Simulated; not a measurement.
# What HF and r²SCAN cost for C2H5BrLiSi

C2H5BrLiSi has 10 atoms, and is taken here as neutral and with spin multiplicity 2. A run at the r²SCAN-D4/def2-SVP level (112 basis functions) finished in 8.1 s, on 2 threads of an Intel Xeon at 2.5 GHz (Skylake/Cascade Lake).

Neighbour distances include: Li–Br 2.24 Å, Si–C 1.86 Å, Li–Si 2.80 Å, C–C 1.34 Å. Single points, computed with an electronic-structure code. Settings: unrestricted. Hardware for each run: 2 threads of an Intel Xeon at 2.5 GHz (Skylake/Cascade Lake).

| Method | Basis | Energy (hartree) | Wall time | Notes |
| --- | --- | --- | --- | --- |
| r²SCAN-D4 | def2-SVP (112 functions) | −2949.84362 | 8.1 s | no search from other starts |
| HF | STO-3G (47 functions) | −2915.37053 | 1.7 s |  |

No ratio is drawn from the two times, since the runs differ in settings. ⟨S²⟩ of the unrestricted determinant reaches 0.94, against 0.75 for a pure spin state.

The r²SCAN-D4/def2-SVP run was launched with `dft run input.yaml --threads 2 --pin off --max-ram 4350MiB --events-out events.jsonl --progress --plain --runs-dir runs`.

Each time is the wall time of a single run on a host shared with other jobs, which makes it rough. The program was a development build of December 2026, and later builds may differ in speed. Unless noted, its times include a search for a lower state from other starts. The results hold for the settings shown, and need not be converged.
